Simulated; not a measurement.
# LiB at 10 levels of theory: results, times and hardware

LiB has 2 atoms, and is taken here as neutral and with spin multiplicity 3, which need not be its ground state. A run at the CCSD(T)/def2-QZVPP level (92 basis functions) finished in 7.0 s, on 4 threads of an Arm Neoverse V2.

Neighbour distances: Li–B 2.41 Å. Single points, run with an electronic-structure code. Settings: def2-QZVPP (92 functions); unrestricted.

| Method | Energy (hartree) | Correlation energy (hartree) | Wall time | Hardware | Notes |
| --- | --- | --- | --- | --- | --- |
| BLYP | −32.18012 | – | 6.0 s | 1 thread, Arm Neoverse V2 |  |
| PBE | −32.12333 | – | 5.5 s | 1 thread, Arm Neoverse V2 |  |
| B97M-V | −32.22955 | – | 20 s | 1 thread, Arm Neoverse V2 |  |
| r²SCAN | −32.16994 | – | 14 s | 1 thread, Arm Neoverse V2 |  |
| HF | −31.98946 | – | 1.0 s | 1 thread, Arm Neoverse V2 |  |
| B3LYP | −32.20087 | – | 3.6 s | 1 thread, Arm Neoverse V2 |  |
| PBE0 | −32.13242 | – | 1.4 s | 1 thread, Arm Neoverse V2 |  |
| ωB97M-V | −32.16724 | – | 9.0 s | 1 thread, Arm Neoverse V2 |  |
| B2PLYP | −32.14732 | – | 2.5 s | 1 thread, Arm Neoverse V2 | 2 frozen orbitals |
| CCSD(T) | −32.07339 | −0.08393 | 7.0 s | 4 threads, Arm Neoverse V2 | 2 frozen orbitals |

No ratio to PBE is drawn for the higher levels, because of different hardware or searches for a lower state.

The CCSD(T) run was launched with `dft run in.yaml --threads 4 --pin off --events-out ev --progress --plain --max-ram 9574MiB`.

Times are wall-clock times, each measured once on a shared host, where other jobs can slow it. The program was a development build of December 2026, and later builds may differ in speed. Unless noted, its times include a search for a lower state from other starts. The results hold for the settings shown, and need not be converged.
